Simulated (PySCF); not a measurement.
# The cost of calculations on C2HCsF

C2HCsF has 5 atoms, and is taken here with a charge of +1 and with spin multiplicity 1. A run at the PBE0-D3(BJ)/def2-TZVP level (128 basis functions) needed 4.1 s in PySCF, on 1 thread of an Arm Neoverse N1.

Neighbour distances: Cs–C 3.55 to 3.66 Å, C–F 1.27 Å, C–C 1.21 Å, C–H 1.08 Å. Single points, computed with PySCF 2.14.0 (with in-house routines). Settings: def2-TZVP (128 functions); density fitting; core potential. Each run used 1 thread of an Arm Neoverse N1.

| Method | Energy (hartree) | HOMO–LUMO gap (eV) | Wall time |
| --- | --- | --- | --- |
| PBE-D3(BJ) | −196.43783 | 5.44 | 7.1 s |
| M06-L | −196.60050 | 6.25 | 12 s |
| BHandHLYP | −196.47902 | 8.93 | 3.6 s |
| CAM-B3LYP-D3(BJ) | −196.52805 | 9.29 | 4.7 s |
| PBE0-D3(BJ) | −196.43180 | 7.39 | 4.1 s |

On like hardware and at like settings, CAM-B3LYP-D3(BJ) took about 0.67 times as long as PBE-D3(BJ). A ratio under one can come from fewer iterations or a quieter host. No ratio to PBE-D3(BJ) is drawn for M06-L or PBE0-D3(BJ), because of different settings or possibly different loads on the hosts.

Times are wall-clock times, each measured once on a shared host, where other jobs can slow it. The results hold for the settings shown, and need not be converged.
